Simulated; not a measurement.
# How long does HSE06 take for AgSi31C32?

The system is a supercell of composition AgSi31C32. A run at the HSE06 level (64 atoms, 1×1×1 shifted k mesh) needed 4.8 min, on 7 threads of an Arm Neoverse V2.

Cell: 64 atoms, edges of 8.714 Å, angles of 90°, 10.34 Å³ per atom. Single points with forces, populations and analysis of states, run with an electronic-structure code. Settings: a 1×1×1 shifted k mesh; spin-polarised; symmetry off. Each run used 7 threads of an Arm Neoverse V2.

| Method | Basis | Gap (eV) | Largest force (eV/Å) | Net moment (μB) | Wall time |
| --- | --- | --- | --- | --- | --- |
| r²SCAN | PAW, 500 eV | 0.53 | 0.326 | 1.00 | 53 s |
| HSE06 | PAW, 420 eV | – | 0.317 | – | 4.8 min |

No ratio is drawn from the two times, since the runs differ in settings. At one k point in this cell, the results of HSE06 may be off.

The HSE06 run was launched with `dft run in.yaml --threads 7 --pin off --max-ram 13300MiB --runs-dir r --events-out ev --progress --plain`.

Times are wall-clock times, each measured once on a shared host, where other jobs can slow it. The times of the program are those of a development build of December 2026. With spin, its times can include a search for a lower state. Gaps lie between the cell's highest filled and lowest empty level on the k mesh. The 1×1×1 mesh is coarse, and a denser one would cost more. Some runs may not have reached the lowest state. The results hold for the settings shown, and need not be converged.
